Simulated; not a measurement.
# CHBFO: results and run times by method

CHBFO (SMILES F[BH-]1[C]=[O+]1) has 5 atoms, and is taken here as neutral and with spin multiplicity 2. A run at the r²SCAN-D4/def2-SVP level (61 basis functions) finished in 5.4 s, on 1 thread of an AMD EPYC (Zen 3).

Neighbour distances include: C–O 1.21 Å, B–F 1.33 Å, B–O 1.60 Å, B–C 1.61 Å. Single points, run with an electronic-structure code. Settings: unrestricted. Each one ran with 1 thread of an AMD EPYC (Zen 3).

| Method | Basis | Energy (hartree) | Wall time | Notes |
| --- | --- | --- | --- | --- |
| r²SCAN-D4 | def2-SVP (61 functions) | −238.27648 | 5.4 s | no search from other starts |
| HF | STO-3G (21 functions) | −234.19347 | 0.62 s |  |

No cost ratio is given, since the runs differ in settings.

The r²SCAN-D4/def2-SVP run was launched with `dft run input.yaml --threads 1 --pin off --max-ram 2610MiB --events-out events.jsonl --progress --plain --runs-dir runs`.

Times are wall-clock times, each measured once on a host shared with other jobs, which makes it rough. The program was a development build of December 2026, and later builds may differ in speed. Unless noted, its times include a search for a lower state from other starts. Results belong to these settings; their convergence is not shown here.
